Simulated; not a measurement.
# C3H8Ga: results and run times by method

C3H8Ga (SMILES C[CH2][Ga+][CH3]) has 12 atoms, and is taken here with a charge of +1 and with spin multiplicity 3, which need not be its ground state. A run at the PBE0/def2-TZVPD level (237 basis functions) needed 42 s, on 2 threads of an Intel Xeon at 2.7 GHz. Every run below took under a minute.

Neighbour distances: Ga–C 1.93 to 1.95 Å, C–C 1.54 Å, C–H 1.11 Å. Single point, run with an electronic-structure code. Settings: def2-TZVPD (237 functions); unrestricted. PBE0 took 42 s on 2 threads of an Intel Xeon at 2.7 GHz. Result: energy −2043.19013 hartree.

Another geometry was used too. Neighbour distances: Ga–C 2.07 to 2.12 Å, C–C 1.52 Å, C–H 1.09 to 1.10 Å. Single point, computed with an electronic-structure code. Settings: def2-SVP (114 functions); unrestricted; no search from other starts. r²SCAN-D4 took 3.9 s on 2 threads of an Intel Xeon at 2.7 GHz. Result: energy −2043.15181 hartree.

The PBE0/def2-TZVPD run was launched with `dft run input.yaml --threads 2 --pin off --max-ram 4350MiB --events-out events.jsonl --progress --plain --runs-dir runs`.

Times are wall-clock times, each measured once on a host shared with other jobs, which makes it rough. The times of the program are those of a development build of December 2026. Unless noted, its times include a search for a lower state from other starts. Results belong to these settings; their convergence is not shown here.
